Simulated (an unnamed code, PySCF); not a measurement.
# The cost of calculations on C5H12NP

C5H12NP (SMILES CCC(=P)N(C)C) has 19 atoms, and is taken here as neutral and with spin multiplicity 1. An NMR calculation at the PBE0/pcSseg-1 level (186 basis functions) finished in PySCF.

Neighbour distances include: C–P 1.71 Å, C–N 1.36 to 1.44 Å, C–C 1.50 to 1.53 Å, P–H 1.39 Å. Single points, computed with the unnamed code. Each one ran with 4 threads of an Arm Neoverse V1.
- r²SCAN-D4 (def2-SVP, 162 functions; no search from other starts): 3.6 s; energy −593.35896 hartree
- HF (STO-3G, 51 functions): 0.33 s; energy −584.61677 hartree

No cost ratio is given, since the runs differ in settings.

Neighbour distances include: C–P 1.71 Å, C–N 1.36 to 1.44 Å, C–C 1.50 to 1.53 Å, P–H 1.39 Å. NMR calculation, computed with PySCF 2.14.0 (with in-house routines). Settings: pcSseg-1 (186 functions); density fitting; PBE0. Result: mean C shielding 113.7 ppm, mean H shielding 29.06 ppm, HOMO–LUMO gap 5.11 eV.

The r²SCAN-D4/def2-SVP run was launched with `dft run input.yaml --threads 4 --pin off --max-ram 7830MiB --events-out events.jsonl --progress --plain --runs-dir runs`.

Each time is the wall time of a single run on a host shared with other jobs, which makes it rough. The unnamed code was a development build of December 2026, and later builds may differ in speed. Unless noted, its times include a search for a lower state from other starts. The results hold for the settings shown, and need not be converged.
